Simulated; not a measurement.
# Zr3Sn at 2 levels of theory: results, times and hardware

The system is a crystal of composition Zr3Sn. A relaxation of cell and atoms at the r²SCAN level (8 atoms, 5×5×5 k mesh) took 1.7 min, on 2 threads of an Arm Neoverse V1, building on an earlier run. Every run below took under five minutes.

Starting cell: 8 atoms, space group P6_3/mmc, edges of 6.004, 6.004 and 4.803 Å, angles of 90°, 90° and 120°, 18.75 Å³ per atom. Relaxation of cell and atoms, computed with an electronic-structure code. Further output: DOS, Bader charges, populations and fields on a grid. Settings: plane waves to 500 eV with PAW; a 5×5×5 k mesh; no spin polarisation; started from an earlier run. r²SCAN took 1.7 min on 2 threads of an Arm Neoverse V1. Result: relaxed volume 22.32 Å³/atom, no gap.

Starting cell: 8 atoms, space group P6_3/mmc, edges of 6.420, 6.420 and 4.877 Å, angles of 90°, 90° and 120°, 21.76 Å³ per atom. Relaxation of cell and atoms, computed with an electronic-structure code. Settings: plane waves to 420 eV with PAW; a 3×3×3 k mesh; no spin polarisation. PBE took 30 s on 1 thread of an Intel Xeon at 2.7 GHz. Result: relaxed volume 22.41 Å³/atom, no gap.

The r²SCAN run was launched with `dft run input.yaml --threads 2 --pin off --max-ram 3584MiB --backend cpu --events-out ev --progress --plain --runs-dir out`.

Times are wall-clock times, each measured once on a shared host, where other jobs can slow it. The program was a development build of December 2026, and later builds may differ in speed. The results hold for the settings shown, and need not be converged.
